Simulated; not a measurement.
# What PBEsol and HSE06 cost for Ta11CN20

The system is a supercell of composition Ta11CN20. A run at the HSE06 level (32 atoms, 1×1×1 shifted k mesh) took 93 s, on 8 threads of an Arm Neoverse V2, building on an earlier run. Every run below took under five minutes.

Cell: 32 atoms, edges of 5.462, 10.924 and 10.235 Å, angles of 90°, 90° and 138.4°, 12.67 Å³ per atom. Single points with forces, computed with an electronic-structure code. Settings: a 1×1×1 shifted k mesh; spin-polarised; total moment held. Hardware for each run: 8 threads of an Arm Neoverse V2.

| Method | Basis | Gap (eV) | Largest force (eV/Å) | Net moment (μB) | Wall time | Notes |
| --- | --- | --- | --- | --- | --- | --- |
| PBEsol | PAW (an earlier set), 550 eV | 0.21 | 0.018 | 1.00 | 7.7 s |  |
| r²SCAN | PAW (an earlier set), 500 eV | 0.37 | 0.894 | 1.00 | 16 s |  |
| HSE06 | PAW (an earlier set), 420 eV | 0.98 | 1.433 | 1.00 | 93 s | started from an earlier run; also populations, field gradients and analysis of states |

No ratio to PBEsol is drawn for r²SCAN or HSE06, since the runs differ in settings. At one k point in this cell, the results of HSE06 may be off.

The HSE06 run was launched with `dft run input.yaml --threads 8 --pin off --max-ram 19783MiB --backend cpu --events-out ev --progress --plain --runs-dir out`.

Each time is the wall time of a single run on a host shared with other jobs, which makes it rough. The times of the program are those of a development build of December 2026. With spin, its times can include a search for a lower state. Gaps lie between the cell's highest filled and lowest empty level on the k mesh. The 1×1×1 mesh is coarse, and a denser one would cost more. The results hold for the settings shown, and need not be converged.
